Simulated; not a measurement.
What PBE and RPA@PBE cost for Ta2P2

Ta2P2 has 4 atoms, and is taken here as neutral and with spin multiplicity 3, which need not be its ground state. A run at the RPA@PBE/def2-TZVP level (154 basis functions) took 7.5 s, on 4 threads of an Arm Neoverse V1, building on an earlier run. Every run below took under a minute.

Neighbour distances: Ta–Ta 2.42 Å, Ta–P 2.36 to 2.47 Å, P–P 2.29 Å. Single points, run with an electronic-structure code. Settings: def2-TZVP (154 functions); unrestricted; no search from other starts; core potential; started from an earlier run. Each one ran with 4 threads of an Arm Neoverse V1.

Method      Energy (hartree)  Correlation energy (hartree)  Wall time  Notes
LDA         −793.99977        –                             2.0 s
PBE-D4      −796.47110        –                             4.2 s
r²SCAN-D4   −796.69514        –                             13 s
B3LYP-D4    −796.75165        –                             9.0 s
PBE0-D4     −796.41050        –                             10 s
r²SCANh-D4  −796.64328        –                             30 s
B2PLYP      −796.19392        –                             13 s       10 frozen orbitals
MP2         −795.12146        −0.97389                      3.9 s      10 frozen orbitals
RPA@PBE     −795.49809        −1.44873                      7.5 s      10 frozen orbitals

No ratio to PBE-D4 is drawn for the higher levels, because of a start from an earlier run. ⟨S²⟩ of the unrestricted determinant reaches 2.88, against 2.00 for a pure spin state.

The RPA@PBE run was launched with:
    dft run in.yaml --threads 4 --pin off --events-out ev --progress --plain --max-ram 3916MiB

Times are wall-clock times, each measured once on a shared host, where other jobs can slow it. The times of the program are those of a development build of December 2026. Results belong to these settings; their convergence is not shown here.
